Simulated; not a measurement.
C7H8O at 8 levels of theory: results, times and hardware

C7H8O has 16 atoms, and is taken here with a charge of +1 and with spin multiplicity 2. A run at the CCSD(T)/def2-TZVPP level (360 basis functions) finished in 5.1 min, on one NVIDIA H100 GPU and 2 threads of an AMD EPYC 7R13 (Zen 3). Every run below took under ten minutes.

Neighbour distances: C–O 1.41 Å, C–C 1.39 to 1.50 Å, O–H 0.96 Å, C–H 1.08 to 1.10 Å. Single points, computed with an electronic-structure code. Settings: unrestricted. Each one ran with one NVIDIA H100 GPU and 2 threads of an AMD EPYC 7R13 (Zen 3).

Method     Basis                       Energy (hartree)  Correlation energy (hartree)  Wall time  Notes
PBE-D4     def2-TZVPP (360 functions)  −346.16404        –                             13 s
r²SCAN-D4  def2-TZVPP (360 functions)  −346.39226        –                             14 s
B3LYP-D4   def2-TZVPP (360 functions)  −346.61184        –                             12 s
PBE0-D4    def2-TZVPP (360 functions)  −346.18407        –                             13 s
ωB97M-V    def2-TZVPP (360 functions)  −346.43739        –                             24 s
B2PLYP     def2-TZVPP (360 functions)  −346.28398        –                             18 s       8 frozen orbitals
MP2        def2-QZVPP (696 functions)  −345.82606        −1.37469                      77 s       8 frozen orbitals
CCSD(T)    def2-TZVPP (360 functions)  −345.83992        −1.40329                      5.1 min    8 frozen orbitals

No ratio to PBE-D4/def2-TZVPP is drawn for the higher levels, because of different settings or searches for a lower state.

The CCSD(T)/def2-TZVPP run was launched with:
    dft run in.yaml --threads 2 --pin off --events-out ev --progress --plain --max-ram 32768MiB --backend cuda --devices 0, --max-vram 18GiB

Times are wall-clock times, each measured once on a shared host, where other jobs can slow it. Other jobs may have used the GPU too. The program was a development build of December 2026, and later builds may differ in speed. Unless noted, its times include a search for a lower state from other starts. The results hold for the settings shown, and need not be converged.
